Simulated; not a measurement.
The cost of calculations on C2H6F2N2W

C2H6F2N2W has 13 atoms, and is taken here with a charge of −1 and with spin multiplicity 2. A run at the PBE0-D4/def2-TZVPD level (325 basis functions) finished in 1.7 min, on 4 threads of an Arm Neoverse V1. Every run below took under five minutes.

Neighbour distances: W–F 1.89 Å, W–N 1.74 Å, C–N 1.42 Å, C–H 1.10 Å. Single points, run with an electronic-structure code. Settings: def2-TZVPD (325 functions); unrestricted; no search from other starts; core potential. Hardware for each run: 4 threads of an Arm Neoverse V1.

Method   Energy (hartree)  Wall time  Notes
BLYP-D4  −456.37575        17 s       started from an earlier run
PBE-D4   −456.07641        15 s       started from an earlier run
PBE0-D4  −456.00931        1.7 min

No ratio to PBE-D4 is drawn for PBE0-D4, since the runs differ in settings. The highest filled level lies above zero in at least one run, where the extra charge is then held only by the finite basis.

The PBE0-D4 run was launched with:
    dft run in.yaml --threads 4 --pin off --events-out ev --progress --plain --max-ram 4787MiB

Each time is the wall time of a single run on a shared host, where other jobs can slow it. The program was a development build of December 2026, and later builds may differ in speed. The results hold for the settings shown, and need not be converged.
